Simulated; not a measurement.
# How long does CCSD(T) take for C3H7NOSi?

C3H7NOSi (SMILES C[SiH](O)CC#N) has 13 atoms, and is taken here as neutral and with spin multiplicity 1. A run at the CCSD(T)/def2-SVP level (123 basis functions) needed 38 s, on 2 threads of an AMD EPYC (Zen 3). Every run below took under a minute.

Neighbour distances include: Si–O 1.67 Å, Si–C 1.87 to 1.91 Å, C–N 1.16 Å, C–C 1.45 Å. Single points, run with an electronic-structure code. Each run used 2 threads of an AMD EPYC (Zen 3).
- MP2 (def2-TZVPP, 295 functions; 10 frozen orbitals): 19 s; energy −537.15092 hartree, correlation energy −1.04752 hartree
- CCSD(T) (def2-SVP, 123 functions; 10 frozen orbitals): 38 s; energy −536.62542 hartree, correlation energy −0.92315 hartree

No cost ratio is given, since the runs differ in settings.

Another geometry was used too. Neighbour distances include: Si–O 1.63 Å, Si–C 1.90 to 1.92 Å, C–N 1.14 Å, C–C 1.43 Å. Single point, computed with an electronic-structure code. Settings: def2-SVP (123 functions); no search from other starts. r²SCAN-D4 took 4.8 s on 2 threads of an AMD EPYC (Zen 3). Result: energy −537.59667 hartree, HOMO–LUMO gap 7.71 eV.

The CCSD(T)/def2-SVP run was launched with `dft run input.yaml --threads 2 --pin off --max-ram 5220MiB --events-out events.jsonl --progress --plain --runs-dir runs`.

Times are wall-clock times, each measured once on a host shared with other jobs, which makes it rough. The times of the program are those of a development build of December 2026. Unless noted, its times include a search for a lower state from other starts. Results belong to these settings; their convergence is not shown here.
